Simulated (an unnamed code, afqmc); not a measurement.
# The cost of calculations on WB

WB has 2 atoms, and is taken here with a charge of +1 and with spin multiplicity 1. A run at the CCSDTQ/def2-SVP level (46 basis functions) finished in 21 s in the unnamed code, on one NVIDIA H100 GPU and 2 threads of an AMD EPYC 7R13 (Zen 3).

Neighbour distances: W–B 1.76 Å. Single points, run with the unnamed code. Settings: core potential.

| Method | Basis | Energy (hartree) | Correlation energy (hartree) | Wall time | Hardware | Notes |
| --- | --- | --- | --- | --- | --- | --- |
| PBE | def2-TZVPP (87 functions) | −91.38823 | – | 32 s | 1 thread, Intel Xeon at 2.6 GHz | unrestricted |
| B97M-V | def2-TZVPP (87 functions) | −91.38916 | – | 1.9 min | 1 thread, Intel Xeon at 2.6 GHz | unrestricted |
| r²SCAN | def2-TZVPP (87 functions) | −91.40194 | – | 93 s | 1 thread, Intel Xeon at 2.6 GHz | unrestricted |
| HF | def2-TZVPP (87 functions) | −90.59144 | – | 22 s | 1 thread, Intel Xeon at 2.6 GHz | unrestricted |
| B3LYP | def2-TZVPP (87 functions) | −91.41543 | – | 15 s | 1 thread, Intel Xeon at 2.6 GHz | unrestricted |
| PBE0 | def2-TZVPP (87 functions) | −91.33992 | – | 12 s | 1 thread, Intel Xeon at 2.6 GHz | unrestricted |
| ωB97M-V | def2-TZVPP (87 functions) | −91.28774 | – | 40 s | 1 thread, Intel Xeon at 2.6 GHz | unrestricted |
| B2PLYP | def2-TZVPP (87 functions) | −91.17902 | – | 38 s | 1 thread, Intel Xeon at 2.6 GHz | 5 frozen orbitals; unrestricted |
| RPA@PBE | def2-TZVPP (87 functions) | −90.95459 | −0.40466 | 49 s | 1 thread, Intel Xeon at 2.6 GHz | 5 frozen orbitals; unrestricted |
| BCCD | def2-SVPD (55 functions) | −90.85069 | −0.35113 | 15 s | 1 thread, Intel Xeon at 2.6 GHz | no frozen orbitals |
| CCSDT | def2-mTZVP (55 functions) | −90.73414 | −0.21713 | 16 s | 1 thread, Intel Xeon at 2.6 GHz | 5 frozen orbitals |
| CCSDT(Q) | def2-TZVPP (87 functions) | −90.83379 | −0.29296 | 1.8 min | 1 thread, Intel Xeon at 2.6 GHz | 5 frozen orbitals |
| CCSDTQ | def2-SVP (46 functions) | −90.75131 | −0.25403 | 21 s | 1 × NVIDIA H100 + 2 threads, AMD EPYC 7R13 (Zen 3) | 5 frozen orbitals |

No ratio to PBE/def2-TZVPP is drawn for the higher levels, because of different hardware or settings or searches for a lower state. ⟨S²⟩ of the unrestricted determinant reaches 2.22, against 0.00 for a pure spin state.

Another geometry was used too. No bond of normal length joins W and B, which come within 3.79 Å. The geometry need not be a minimum. Single point, run with afqmc (an in-house AFQMC program). Settings: def2-SVP (46 functions); 8 correlated electrons; integrals made beforehand. AFQMC/HF (phaseless, with the HF trial state; statistical error 1.95 millihartree) result: energy −90.61249 hartree.

The CCSDTQ/def2-SVP run was launched with `dft run in.yaml --threads 2 --pin off --events-out ev --progress --plain --max-ram 16896MiB --backend cuda --devices 0, --max-vram 18GiB`.

Times are wall-clock times, each measured once on a shared host, where other jobs can slow it. Other jobs may have used the GPU too. The unnamed code was a development build of December 2026, and later builds may differ in speed. Unless noted, its times include a search for a lower state from other starts. Results belong to these settings; their convergence is not shown here.
